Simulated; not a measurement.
# What PBE and r²SCAN cost for Ag3In2N3

The system is a crystal of composition Ag3In2N3. A run at the r²SCAN level (8 atoms, 6×6×6 k mesh) finished in 59 s, on 1 thread of an AMD EPYC 7R43 (Zen 3). Every run below took under five minutes.

Starting cell: 8 atoms, space group R3m, edges of 6.435 Å, angles of 52.4°, 19.33 Å³ per atom. Relaxation of cell and atoms, computed with an electronic-structure code. Settings: plane waves to 420 eV with PAW; a 6×6×6 k mesh; no spin polarisation. PBE took 95 s on 1 thread of an AMD EPYC 7R43 (Zen 3). Result: relaxed volume 19.36 Å³/atom, no gap.

Another cell: 8 atoms, space group R3m, edges of 6.442 Å, angles of 52.3°, 19.36 Å³ per atom. Single point with forces and stress, computed with an electronic-structure code. Settings: plane waves to 500 eV with PAW; a 6×6×6 k mesh; no spin polarisation. r²SCAN took 59 s on 1 thread of an AMD EPYC 7R43 (Zen 3). Result: no gap, pressure −2.7 GPa, largest force 1.147 eV/Å.

The forces show that the atoms are well away from equilibrium.

The r²SCAN run was launched with `dft run input.yaml --threads 1 --pin off --max-ram 2560MiB --backend cpu --events-out ev --progress --plain --runs-dir out`.

Times are wall-clock times, each measured once on a host shared with other jobs, which makes it rough. The program was a development build of December 2026, and later builds may differ in speed. The results hold for the settings shown, and need not be converged.
